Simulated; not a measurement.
# InGe63 at 2 levels of theory: results, times and hardware

The system is a supercell of composition InGe63 with a charge of −2 per cell. A run at the HSE06 level (64 atoms, 1×1×1 shifted k mesh) finished in 2.6 min, on one NVIDIA GB300 GPU and 8 threads of an Arm Neoverse V2.

Cell: 64 atoms, edges of 11.351 Å, angles of 90°, 22.85 Å³ per atom. Single points with forces, populations and analysis of states, computed with an electronic-structure code. Settings: a 1×1×1 shifted k mesh; spin-polarised; symmetry off. Each run used one NVIDIA GB300 GPU and 8 threads of an Arm Neoverse V2.
- r²SCAN (plane waves to 500 eV with PAW): 16 s; gap 0.11 eV, largest force 0.067 eV/Å, net moment 0.99 μB
- HSE06 (plane waves to 420 eV with PAW): 2.6 min; largest force 0.055 eV/Å

No cost ratio is given, since the runs differ in settings. At one k point in this cell, the results of HSE06 may be off.

The HSE06 run was launched with `dft run in.yaml --threads 8 --pin off --max-ram 118750MiB --runs-dir r --events-out ev --progress --plain --backend cuda --devices 0,`.

Each time is the wall time of a single run on a host shared with other jobs, which makes it rough. Other jobs may have used the GPU too. The times of the program are those of a development build of December 2026. With spin, its times can include a search for a lower state. Gaps lie between the cell's highest filled and lowest empty level on the k mesh. The results hold for the settings shown, and need not be converged.
